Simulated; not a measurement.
# Timings for C6H14F2Si: RPBE and ωB97

C6H14F2Si (SMILES CC(C)[Si](F)(F)C(C)C) has 23 atoms, and is taken here as neutral and with spin multiplicity 3, which need not be its ground state. A run at the ωB97/def2-TZVPP level (486 basis functions) finished in 25 s, on one NVIDIA H100 GPU and 4 threads of an AMD EPYC 7R13 (Zen 3).

Neighbour distances: Si–F 1.60 Å, Si–C 1.86 Å, C–C 1.53 Å, C–H 1.09 to 1.10 Å. Single point, run with an electronic-structure code. Settings: def2-TZVPP (486 functions); unrestricted. ωB97 took 25 s on one NVIDIA H100 GPU and 4 threads of an AMD EPYC 7R13 (Zen 3). Result: energy −726.22754 hartree.

Another geometry was used too. Neighbour distances: Si–F 1.65 to 1.75 Å, Si–C 1.71 to 1.84 Å, C–C 1.28 to 1.71 Å, C–H 0.72 to 1.30 Å. No bond of normal length joins C6H11F2Si, H, H and H, which come within 1.42 Å. The geometry need not be a minimum. Single point with forces, run with an electronic-structure code. Settings: aug-cc-pVDZ (337 functions); unrestricted. RPBE-D4 took 8.5 s on one NVIDIA H100 GPU and 4 threads of an AMD EPYC 7R13 (Zen 3). Result: energy −725.74896 hartree, dipole 2.59 D.

The ωB97/def2-TZVPP run was launched with `dft run in.yaml --threads 4 --pin off --events-out ev --progress --plain --max-ram 66560MiB --backend cuda --devices 0, --max-vram 37GiB`.

Times are wall-clock times, each measured once on a shared host, where other jobs can slow it. Other jobs may have used the GPU too. The program was a development build of December 2026, and later builds may differ in speed. Unless noted, its times include a search for a lower state from other starts. Results belong to these settings; their convergence is not shown here.
